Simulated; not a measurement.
# What HF and r²SCAN cost for LiB2NH2

LiB2NH2 (SMILES [Li][N]1BB1) has 6 atoms, and is taken here as neutral and with spin multiplicity 1. A run at the r²SCAN-D4/def2-SVP level (61 basis functions) needed 2.6 s, on 1 thread of an Intel Xeon at 2.5 GHz (Skylake/Cascade Lake). Every run below took under ten seconds.

Neighbour distances: B–N 1.43 Å, B–B 1.54 Å, Li–N 1.73 Å, B–H 1.17 Å. Single points, run with an electronic-structure code. Each one ran with 1 thread of an Intel Xeon at 2.5 GHz (Skylake/Cascade Lake).

| Method | Basis | Energy (hartree) | Wall time | Notes |
| --- | --- | --- | --- | --- |
| r²SCAN-D4 | def2-SVP (61 functions) | −113.02822 | 2.6 s | no search from other starts |
| HF | STO-3G (22 functions) | −110.99808 | 0.28 s |  |

No ratio is drawn from the two times, since the runs differ in settings.

The r²SCAN-D4/def2-SVP run was launched with `dft run input.yaml --threads 1 --pin off --max-ram 2610MiB --events-out events.jsonl --progress --plain --runs-dir runs`.

Times are wall-clock times, each measured once on a shared host, where other jobs can slow it. The program was a development build of December 2026, and later builds may differ in speed. Unless noted, its times include a search for a lower state from other starts. Results belong to these settings; their convergence is not shown here.
